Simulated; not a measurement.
# How long does PBE0 take for C14H14O?

C14H14O (SMILES c1ccc(CCOc2ccccc2)cc1) has 29 atoms, and is taken here as neutral and with spin multiplicity 3, which need not be its ground state. A run at the PBE0-D4/def2-SVP level (280 basis functions) needed 67 s, on 4 threads of an Intel Xeon at 2.5 GHz. Every run below took under five minutes.

Neighbour distances: C–O 1.36 to 1.42 Å, C–C 1.39 to 1.52 Å, C–H 1.09 to 1.11 Å. Single points, run with an electronic-structure code. Settings: def2-SVP (280 functions); unrestricted; no search from other starts. Each one ran with 4 threads of an Intel Xeon at 2.5 GHz.

| Method | Energy (hartree) | Wall time | Notes |
| --- | --- | --- | --- |
| PBE-D4 | −615.78578 | 35 s | started from an earlier run |
| PBE0-D4 | −615.84747 | 67 s |  |

No cost ratio is given, since the runs differ in settings.

The PBE0-D4 run was launched with `dft run in.yaml --threads 4 --pin off --events-out ev --progress --plain --max-ram 6963MiB`.

Each time is the wall time of a single run on a shared host, where other jobs can slow it. The times of the program are those of a development build of December 2026. The results hold for the settings shown, and need not be converged.
